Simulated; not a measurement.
# BHS2O: results and run times by method

BHS2O has 5 atoms, and is taken here as neutral and with spin multiplicity 1. A run at the B3LYP-D4/def2-TZVPP level (160 basis functions) needed 3.2 s, on 2 threads of an Arm Neoverse V2.

Neighbour distances: S–O 1.58 Å, B–S 1.71 Å, B–O 1.46 Å, B–H 1.19 Å. Single points, computed with an electronic-structure code. Settings: def2-TZVPP (160 functions). Each run used 2 threads of an Arm Neoverse V2.

| Method | Energy (hartree) | HOMO–LUMO gap (eV) | Wall time |
| --- | --- | --- | --- |
| PBE-D4 | −896.62110 | – | 3.5 s |
| r²SCAN-D4 | −896.95612 | – | 8.5 s |
| B3LYP-D4 | −897.10419 | – | 3.2 s |
| PBE0-D4 | −896.66029 | 1.81 | 3.3 s |
| ωB97M-V | −896.96713 | – | 21 s |

At the same numerical settings on the same kind of machine, r²SCAN-D4 took about 2.4 times as long as PBE-D4, and ωB97M-V about 6.0 times.

The B3LYP-D4 run was launched with `dft run in.yaml --threads 2 --pin off --events-out ev --progress --plain --max-ram 4352MiB`.

Each time is the wall time of a single run on a shared host, where other jobs can slow it. The program was a development build of December 2026, and later builds may differ in speed. Unless noted, its times include a search for a lower state from other starts. Results belong to these settings; their convergence is not shown here.
